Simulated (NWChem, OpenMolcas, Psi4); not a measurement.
# Timings for C3H8S: PBE, CCSD and more

C3H8S has 12 atoms, and is taken here with a charge of +1 and with spin multiplicity 2. A run at the CCSD/cc-pVDZ level (100 basis functions) needed 78 s in Psi4, on 1 thread of an Intel Xeon 6975P-C (Granite Rapids).

Neighbour distances: C–S 1.82 Å, C–C 1.52 Å, S–H 1.34 Å, C–H 1.09 to 1.10 Å. Single points, run with Psi4 1.11. Settings: cc-pVDZ (100 functions); unrestricted.

| Method | Energy (hartree) | Correlation energy (hartree) | Wall time | Hardware | Notes |
| --- | --- | --- | --- | --- | --- |
| PBE | −516.65459 | – | 52 s | 1 thread, Intel Xeon 6975P-C (Granite Rapids) | also forces |
| r²SCAN | −516.89855 | – | 2.2 min | 1 thread, Intel Xeon Platinum 8488C (Sapphire Rapids) |  |
| HF | −515.50622 | – | 6.9 s | 1 thread, Intel Xeon Platinum 8488C (Sapphire Rapids) |  |
| B3LYP | −517.01865 | – | 58 s | 1 thread, AMD EPYC 9R45 (Zen 5) | also forces |
| PBE0 | −516.71529 | – | 74 s | 1 thread, Intel Xeon Platinum 8488C (Sapphire Rapids) |  |
| ωB97M-V | −516.89158 | – | 7.5 min | 1 thread, Intel Xeon at 2.7 GHz |  |
| B2PLYP | −516.71324 | – | 72 s | 1 thread, Intel Xeon Platinum 8375C (Ice Lake) | 8 frozen orbitals; density fitting for correlation |
| MP2 | −516.05023 | −0.54400 | 14 s | 1 thread, Intel Xeon Platinum 8488C (Sapphire Rapids) | 8 frozen orbitals |
| MP3 | −516.10382 | −0.59760 | 27 s | 1 thread, Intel Xeon Platinum 8488C (Sapphire Rapids) | 8 frozen orbitals |
| CCSD | −516.11301 | −0.60678 | 78 s | 1 thread, Intel Xeon 6975P-C (Granite Rapids) | 8 frozen orbitals |

At the same numerical settings on the same kind of machine, MP3 took about 2.0 times as long as MP2. No ratio to MP2 is drawn for CCSD, since the runs differ in hardware. MP2 gives 90 % of the correlation energy of CCSD.

The geometry is the same as above. Single points, run with NWChem 7.3.0. Settings: cc-pVDZ (100 functions); unrestricted.

| Method | Energy (hartree) | Correlation energy (hartree) | Notes |
| --- | --- | --- | --- |
| PBE | −516.65459 | – |  |
| r²SCAN | −516.89851 | – |  |
| HF | −515.50622 | – |  |
| PBE0 | −516.71529 | – |  |
| B2PLYP | −516.71327 | – | 8 frozen orbitals |
| MP2 | −516.05023 | −0.54400 | 8 frozen orbitals |

The geometry is the same as above. Single points, run with OpenMolcas 26.06. Settings: cc-pVDZ (100 functions); unrestricted. Each one ran with 1 thread of an Arm Neoverse V1.

| Method | Energy (hartree) |
| --- | --- |
| PBE | −516.65459 |
| r²SCAN | −516.89850 |
| HF | −515.50622 |
| B3LYP | −517.01865 |

The CCSD run was launched with `psi4 input.inp input.out -n 1`.

Each time is the wall time of a single run on a host shared with other jobs, which makes it rough. The results hold for the settings shown, and need not be converged.
